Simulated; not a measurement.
# The cost of calculations on CH8B2

CH8B2 has 11 atoms, and is taken here with a charge of +1 and with spin multiplicity 2. A run at the PBE0-D4/def2-TZVP level (141 basis functions) finished in 1.9 s, on 4 threads of an Arm Neoverse V1, building on an earlier run. Every run below took under ten seconds.

Neighbour distances: B–C 1.57 Å, B–B 1.77 Å, C–H 1.09 Å, B–H 1.19 to 1.34 Å. Single points, computed with an electronic-structure code. Settings: def2-TZVP (141 functions); unrestricted; no search from other starts; started from an earlier run. Each run used 4 threads of an Arm Neoverse V1.

| Method | Energy (hartree) | Wall time |
| --- | --- | --- |
| PBE-D4 | −92.07815 | 1.4 s |
| r²SCAN-D4 | −92.16286 | 2.7 s |
| PBE0-D4 | −92.09293 | 1.9 s |

No ratio to PBE-D4 is drawn for r²SCAN-D4 or PBE0-D4, because of a start from an earlier run.

The PBE0-D4 run was launched with `dft run in.yaml --threads 4 --pin off --events-out ev --progress --plain --max-ram 3916MiB`.

Each time is the wall time of a single run on a shared host, where other jobs can slow it. The times of the program are those of a development build of December 2026. The results hold for the settings shown, and need not be converged.
